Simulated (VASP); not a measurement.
# Timings for In7Al: PBE and r²SCAN

The system is a crystal of composition In7Al. A run at the r²SCAN level (8 atoms, 10×10×2 k mesh) took 44 min in VASP, with 1 MPI rank on an Intel Xeon.

Cell: 8 atoms, space group P4/mmm, edges of 3.235, 3.235 and 20.095 Å, angles of 90°, 26.28 Å³ per atom. Single points with forces and stress, run with VASP 6.6.1. Settings: a 10×10×2 k mesh; no spin polarisation.

| Method | Basis | Gap (eV) | Pressure (GPa) | Largest force (eV/Å) | Wall time | Hardware | Notes |
| --- | --- | --- | --- | --- | --- | --- | --- |
| PBE | PAW (Al, In_d), 500 eV | none | 0.0 | 0.001 | 5.2 min | 1 MPI rank, AMD EPYC (Zen 5) |  |
| r²SCAN | PAW (Al, In_d), 550 eV | none | −2.0 | 0.042 | 44 min | 1 MPI rank, Intel Xeon | also fields on a grid |

No cost ratio is given, since the runs differ in hardware and settings. The time of r²SCAN includes a first step with PBE, which took 8.2 min.

Each step of the r²SCAN run was launched with `mpirun -np 1 vasp_std > vasp.out`.

Each time is the wall time of a single run on a shared host, where other jobs can slow it. The results hold for the settings shown, and need not be converged.
